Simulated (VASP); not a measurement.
What LDA and r²SCAN cost for Ca

The system is a crystal of composition Ca. A run at the r²SCAN level (2 atoms, 11×11×11 k mesh) took 14 min in VASP, with 1 MPI rank on an Intel Xeon Platinum 8481C (Sapphire Rapids).

Cell: 2 atoms, space group Fd-3m, edges of 6.084 Å, angles of 60°, 79.62 Å³ per atom. Single points, computed with VASP 6.6.1. Settings: an 11×11×11 k mesh; no spin polarisation.

Method  Basis                Gap (eV)  Pressure (GPa)  Wall time  Hardware
LDA     PAW (Ca_sv), 500 eV  none      −0.5            1.8 min    1 MPI rank, Intel Xeon
PBEsol  PAW (Ca_sv), 500 eV  none      −0.3            2.1 min    1 MPI rank, Intel Xeon
r²SCAN  PAW (Ca_sv), 550 eV  none      0.1             14 min     1 MPI rank, Intel Xeon Platinum 8481C (Sapphire Rapids)

No ratio to LDA is drawn for r²SCAN, since the runs differ in hardware and settings. The time of r²SCAN includes a first step with PBE, which took 2.2 min.

Each step of the r²SCAN run was launched with:
    mpirun -np 1 vasp_std > vasp.out

Times are wall-clock times, each measured once on a shared host, where other jobs can slow it. Results belong to these settings; their convergence is not shown here.
